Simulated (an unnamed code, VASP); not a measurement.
How long does r²SCAN take for CrTl?

The system is a crystal of composition CrTl. A run at the r²SCAN level (4 atoms, 6×6×6 k mesh) needed 26 min in VASP, with 1 MPI rank on an AMD EPYC 7R13 (Zen 3).

Starting cell: 4 atoms, space group Cmcm, edges of 4.915, 4.915 and 3.424 Å, angles of 90°, 90° and 139.1°, 13.55 Å³ per atom. Relaxation of cell and atoms, computed with the unnamed code. Further output: populations. Settings: plane waves to 420 eV with PAW; a 6×6×6 k mesh; spin-polarised; PBE. Result: relaxed volume 21.74 Å³/atom, no gap, net moment 7.75 μB.

Another cell: 4 atoms, space group Cmcm, edges of 4.887, 4.887 and 3.409 Å, angles of 90°, 90° and 139.1°, 13.32 Å³ per atom. Single point with forces, stress, populations and fields on a grid, computed with VASP 6.6.1. Settings: plane waves to 550 eV with PAW (Cr_pv, Tl_d); a 6×6×6 k mesh; spin-polarised. r²SCAN took 26 min with 1 MPI rank on an AMD EPYC 7R13 (Zen 3). Result: no gap, pressure 159.7 GPa, largest force 25.135 eV/Å, net moment 5.98 μB.

The forces show that the atoms are well away from equilibrium. The time of r²SCAN includes a first step with PBE, which took 6.7 min. A busy host probably lengthened the run of r²SCAN.

Each step of the r²SCAN run was launched with:
    mpirun -np 1 vasp_std > vasp.out

Each time is the wall time of a single run on a host shared with other jobs, which makes it rough. The results hold for the settings shown, and need not be converged.
